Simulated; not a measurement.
# How long does CCSD(T) take for CBr2Cl2?

CBr2Cl2 (SMILES Cl[Br+][C-](Cl)Br) has 5 atoms, and is taken here as neutral and with spin multiplicity 1. A run at the CCSD(T)/def2-SVP level (114 basis functions) finished in 26 s, on 2 threads of an Arm Neoverse V2. Every run below took under a minute.

Neighbour distances: Br–Cl 2.51 Å, C–Br 1.84 to 1.87 Å, C–Cl 1.71 Å. Single points, computed with an electronic-structure code. Each run used 2 threads of an Arm Neoverse V2.
- MP2 (def2-TZVPP, 211 functions; 29 frozen orbitals): 12 s; energy −6102.71132 hartree, correlation energy −1.12964 hartree
- CCSD(T) (def2-SVP, 114 functions; 29 frozen orbitals): 26 s; energy −6101.52752 hartree, correlation energy −0.95040 hartree

No cost ratio is given, since the runs differ in settings.

Another geometry was used too. Neighbour distances: Br–Cl 2.45 Å, C–Br 1.84 to 1.88 Å, C–Cl 1.71 Å. Single point, computed with an electronic-structure code. Settings: def2-SVP (114 functions); no search from other starts. r²SCAN-D4 took 2.6 s on 2 threads of an Arm Neoverse V2. Result: energy −6105.68524 hartree.

The CCSD(T)/def2-SVP run was launched with `dft run input.yaml --threads 2 --pin off --max-ram 4350MiB --events-out events.jsonl --progress --plain --runs-dir runs`.

Each time is the wall time of a single run on a host shared with other jobs, which makes it rough. The times of the program are those of a development build of December 2026. Unless noted, its times include a search for a lower state from other starts. Results belong to these settings; their convergence is not shown here.
